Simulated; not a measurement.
# The cost of calculations on Si2NH3BrF

Si2NH3BrF has 8 atoms, and is taken here as neutral and with spin multiplicity 3, which need not be its ground state. A run at the HSE06/aug-pcseg-2 level (320 basis functions) needed 21 s, on 4 threads of an Arm Neoverse V2. Every run below took under a minute.

Neighbour distances include: Si–Br 2.22 Å, Si–F 1.62 Å, Si–N 1.72 to 1.73 Å, Si–H 1.47 to 1.48 Å. Single point, run with an electronic-structure code. Settings: aug-pcseg-2 (320 functions); restricted open-shell. HSE06 took 21 s on 4 threads of an Arm Neoverse V2. Result: energy −3308.99984 hartree.

Another geometry was used too. Neighbour distances include: Si–Br 2.21 Å, Si–F 1.65 Å, Si–N 1.72 to 1.73 Å, Si–H 1.46 Å. Single point, computed with an electronic-structure code. Settings: def2-SVP (111 functions); unrestricted; no search from other starts. r²SCAN-D4 took 8.1 s on 2 threads of an Arm Neoverse N1. Result: energy −3308.80942 hartree.

The HSE06/aug-pcseg-2 run was launched with `dft run in.yaml --threads 4 --pin off --events-out ev --progress --plain --max-ram 10444MiB`.

Times are wall-clock times, each measured once on a host shared with other jobs, which makes it rough. The program was a development build of December 2026, and later builds may differ in speed. Unless noted, its times include a search for a lower state from other starts. Results belong to these settings; their convergence is not shown here.
